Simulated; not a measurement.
# How long does CCSD(T) take for CH4B2Cl?

CH4B2Cl has 8 atoms, and is taken here with a charge of −1 and with spin multiplicity 1. A run at the CCSD(T)/def2-TZVPPD level (230 basis functions) finished in 1.7 min, on 2 threads of an Arm Neoverse V2. Every run below took under five minutes.

Neighbour distances include: B–Cl 1.89 Å, B–C 1.45 Å, B–B 1.65 Å, C–H 1.09 Å. Single points, run with an electronic-structure code. Settings: def2-TZVPPD (230 functions). Each one ran with 2 threads of an Arm Neoverse V2.

| Method | Energy (hartree) | Correlation energy (hartree) | HOMO–LUMO gap (eV) | Wall time | Notes |
| --- | --- | --- | --- | --- | --- |
| PBE-D4 | −550.16704 | – | – | 3.1 s |  |
| r²SCAN-D4 | −550.40166 | – | – | 6.5 s |  |
| B3LYP-D4 | −550.53584 | – | – | 4.0 s |  |
| PBE0-D4 | −550.21997 | – | 3.94 | 3.8 s |  |
| ωB97M-V | −550.41553 | – | – | 13 s |  |
| CCSD(T) | −549.77594 | −0.65945 | – | 1.7 min | 8 frozen orbitals |

On like hardware and at like settings, r²SCAN-D4 took about 2.1 times as long as PBE-D4, ωB97M-V about 4.2 times and CCSD(T) about 34 times.

Neighbour distances at the start include: B–Cl 1.91 Å, B–C 1.45 Å, B–B 1.62 Å, C–H 1.09 Å. Geometry optimisations, computed with an electronic-structure code.

| Method | Basis | Energy (hartree) | Wall time | Hardware |
| --- | --- | --- | --- | --- |
| PBE-D4 | def2-SVP (80 functions) | −549.89391 | 17 s | 1 thread, Arm Neoverse V1 |
| r²SCAN-D4 | def2-SVPD (119 functions) | −550.15514 | 11 s | 2 threads, Intel Xeon 6975P-C (Granite Rapids) |
| PBE0-D4 | def2-TZVPD (193 functions) | −550.21899 | 41 s | 2 threads, Arm Neoverse V2 |

No ratio to PBE-D4/def2-SVP is drawn for r²SCAN-D4/def2-SVPD or PBE0-D4/def2-TZVPD, since the runs differ in hardware and settings.

The CCSD(T)/def2-TZVPPD run was launched with `dft run in.yaml --threads 2 --pin off --events-out ev --progress --plain --max-ram 4352MiB`.

Each time is the wall time of a single run on a host shared with other jobs, which makes it rough. The program was a development build of December 2026, and later builds may differ in speed. Unless noted, its times include a search for a lower state from other starts. The results hold for the settings shown, and need not be converged.
